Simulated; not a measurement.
# CB2Si at 2 levels of theory: results, times and hardware

CB2Si (SMILES [Si]=C1B=B1) has 4 atoms, and is taken here as neutral and with spin multiplicity 3, which need not be its ground state. A run at the r²SCAN-D4/def2-SVP level (60 basis functions) finished in 2.5 s, on 1 thread of an Arm Neoverse V1. Every run below took under ten seconds.

Neighbour distances: Si–C 1.80 Å, B–C 1.51 Å, B–B 1.50 Å. Single points, computed with an electronic-structure code. Settings: unrestricted. Each one ran with 1 thread of an Arm Neoverse V1.

| Method | Basis | Energy (hartree) | Wall time | Notes |
| --- | --- | --- | --- | --- |
| r²SCAN-D4 | def2-SVP (60 functions) | −376.80120 | 2.5 s | no search from other starts |
| HF | STO-3G (24 functions) | −371.44190 | 0.95 s |  |

No cost ratio is given, since the runs differ in settings. ⟨S²⟩ of the unrestricted determinant reaches 2.47, against 2.00 for a pure spin state.

The r²SCAN-D4/def2-SVP run was launched with `dft run input.yaml --threads 1 --pin off --max-ram 2610MiB --events-out events.jsonl --progress --plain --runs-dir runs`.

Each time is the wall time of a single run on a shared host, where other jobs can slow it. The program was a development build of December 2026, and later builds may differ in speed. Unless noted, its times include a search for a lower state from other starts. The results hold for the settings shown, and need not be converged.
